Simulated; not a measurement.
CH5AlBeSn: results and run times by method

CH5AlBeSn has 9 atoms, and is taken here as neutral and with spin multiplicity 1. A run at the r²SCAN-D4/def2-SVP level (92 basis functions) took 5.1 s, on 1 thread of an Intel Xeon at 2.5 GHz (Skylake/Cascade Lake). Every run below took under ten seconds.

Neighbour distances include: Al–Sn 2.86 Å, Sn–C 2.09 Å, Al–C 2.01 Å, Be–Al 2.36 Å. Single points, run with an electronic-structure code. Each one ran with 1 thread of an Intel Xeon at 2.5 GHz (Skylake/Cascade Lake).

Method     Basis                    Energy (hartree)  Wall time  Notes
r²SCAN-D4  def2-SVP (92 functions)  −512.44970        5.1 s      no search from other starts; core potential
HF         STO-3G (51 functions)    −6256.98752       1.7 s

No cost ratio is given, since the runs differ in settings.

The r²SCAN-D4/def2-SVP run was launched with:
    dft run input.yaml --threads 1 --pin off --max-ram 2610MiB --events-out events.jsonl --progress --plain --runs-dir runs

Times are wall-clock times, each measured once on a shared host, where other jobs can slow it. The program was a development build of December 2026, and later builds may differ in speed. Unless noted, its times include a search for a lower state from other starts. The results hold for the settings shown, and need not be converged.
